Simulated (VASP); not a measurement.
# How long does HSE06 take for RbAgGe?

The system is a crystal of composition RbAgGe. A run at the HSE06 level (9 atoms, 2×2×2 k mesh) finished in 20 min in VASP, with 2 MPI ranks on an Intel Xeon Platinum 8488C (Sapphire Rapids).

Cell: 9 atoms, space group P-62m, edges of 7.810, 7.810 and 4.617 Å, angles of 90°, 90° and 60°, 27.10 Å³ per atom. Single points with forces and stress, computed with VASP 6.6.1. Settings: no spin polarisation.
- PBE (plane waves to 500 eV with PAW (Ag, Ge_d, Rb_sv); 4×4×6 mesh): 7.8 min with 1 MPI rank on an AMD EPYC (Zen 5); no gap, pressure 0.5 GPa, largest force 0.984 eV/Å
- HSE06 (plane waves to 520 eV with PAW (Ag, Ge_d, Rb_sv); 2×2×2 mesh; PRECFOCK = Fast; also fields on a grid): 20 min with 2 MPI ranks on an Intel Xeon Platinum 8488C (Sapphire Rapids); no gap, pressure −0.2 GPa, largest force 1.592 eV/Å

No cost ratio is given, since the runs differ in hardware and settings. The forces show that the atoms are well away from equilibrium. The time of HSE06 includes a first step with PBE, which took 47 s.

Each step of the HSE06 run was launched with `mpirun -np 2 vasp_std > vasp.out`.

Times are wall-clock times, each measured once on a shared host, where other jobs can slow it. The 2×2×2 mesh is coarse, and a denser one would cost more. The results hold for the settings shown, and need not be converged.
